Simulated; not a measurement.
C3H4N2OS at 2 levels of theory: results, times and hardware

C3H4N2OS (SMILES O=[SH]c1c[nH]cn1) has 11 atoms, and is taken here as neutral and with spin multiplicity 1. A run at the r²SCAN-D4/def2-SVP level (122 basis functions) finished in 2.0 s, on 2 threads of an Intel Xeon at 2.7 GHz. Every run below took under ten seconds.

Neighbour distances include: S–O 1.46 Å, C–S 1.80 Å, C–N 1.30 to 1.36 Å, C–C 1.37 Å. Single points, computed with an electronic-structure code. Each run used 2 threads of an Intel Xeon at 2.7 GHz.

Method     Basis                     Energy (hartree)  Wall time  Notes
r²SCAN-D4  def2-SVP (122 functions)  −699.03262        2.0 s      no search from other starts
HF         STO-3G (43 functions)     −688.81268        0.35 s

No cost ratio is given, since the runs differ in settings.

The r²SCAN-D4/def2-SVP run was launched with:
    dft run input.yaml --threads 2 --pin off --max-ram 4350MiB --events-out events.jsonl --progress --plain --runs-dir runs

Each time is the wall time of a single run on a shared host, where other jobs can slow it. The program was a development build of December 2026, and later builds may differ in speed. Unless noted, its times include a search for a lower state from other starts. Results belong to these settings; their convergence is not shown here.
